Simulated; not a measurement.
# How long does CCSD(T) take for C3H6F2Si?

C3H6F2Si (SMILES F[Si]1(F)CCC1) has 12 atoms, and is taken here as neutral and with spin multiplicity 1. A run at the CCSD(T)/def2-SVP level (118 basis functions) needed 14 s, on 2 threads of an Intel Xeon. Every run below took under a minute.

Neighbour distances: Si–F 1.63 Å, Si–C 1.87 Å, C–C 1.57 Å, C–H 1.11 Å. Single points, run with an electronic-structure code. Each one ran with 2 threads of an Intel Xeon.

| Method | Basis | Energy (hartree) | Correlation energy (hartree) | HOMO–LUMO gap (eV) | Dipole (D) | Wall time | Notes |
| --- | --- | --- | --- | --- | --- | --- | --- |
| PBE0 | def2-SVPD (178 functions) | −606.46555 | – | 9.10 | 2.76 | 8.4 s | also forces |
| MP2 | def2-TZVPP (281 functions) | −606.30763 | −1.12709 | – | – | 12 s | 10 frozen orbitals |
| CCSD(T) | def2-SVP (118 functions) | −605.63281 | −0.94959 | – | – | 14 s | 10 frozen orbitals |

No ratio to PBE0/def2-SVPD is drawn for MP2/def2-TZVPP or CCSD(T)/def2-SVP, since the runs differ in settings.

Another geometry was used too. Neighbour distances: Si–F 1.60 Å, Si–C 1.89 Å, C–C 1.55 Å, C–H 1.09 Å. Single point, run with an electronic-structure code. Settings: def2-SVP (118 functions); no search from other starts. r²SCAN-D4 took 2.6 s on 2 threads of an Intel Xeon. Result: energy −606.70454 hartree.

The CCSD(T)/def2-SVP run was launched with `dft run input.yaml --threads 2 --pin off --max-ram 4350MiB --events-out events.jsonl --progress --plain --runs-dir runs`.

Each time is the wall time of a single run on a shared host, where other jobs can slow it. The program was a development build of December 2026, and later builds may differ in speed. Unless noted, its times include a search for a lower state from other starts. Results belong to these settings; their convergence is not shown here.
